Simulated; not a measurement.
# The cost of calculations on NbSiN3

The system is a crystal of composition NbSiN3. A run at the r²SCAN level (10 atoms, 6×6×6 k mesh) took 2.2 min, on 1 thread of an Intel Xeon at 2.5 GHz (Skylake/Cascade Lake).

Cell: 10 atoms, space group Cc, edges of 5.732, 5.732 and 5.320 Å, angles of 91.5°, 91.5° and 57.8°, 14.78 Å³ per atom. Single points, computed with an electronic-structure code. Settings: a 6×6×6 k mesh; no spin polarisation. Each run used 1 thread of an Intel Xeon at 2.5 GHz (Skylake/Cascade Lake).
- PBE (plane waves to 420 eV with PAW; started from an earlier run; also analysis of states): 85 s; gap 2.28 eV
- r²SCAN (plane waves to 500 eV with PAW; also forces and stress): 2.2 min; gap 2.60 eV, pressure −3.5 GPa, largest force 0.198 eV/Å

No cost ratio is given, since the runs differ in settings.

The r²SCAN run was launched with `dft run input.yaml --threads 1 --pin off --max-ram 2560MiB --backend cpu --events-out ev --progress --plain --runs-dir out`.

Times are wall-clock times, each measured once on a shared host, where other jobs can slow it. The times of the program are those of a development build of December 2026. Gaps are read on the k mesh, which can miss the band edges. Results belong to these settings; their convergence is not shown here.
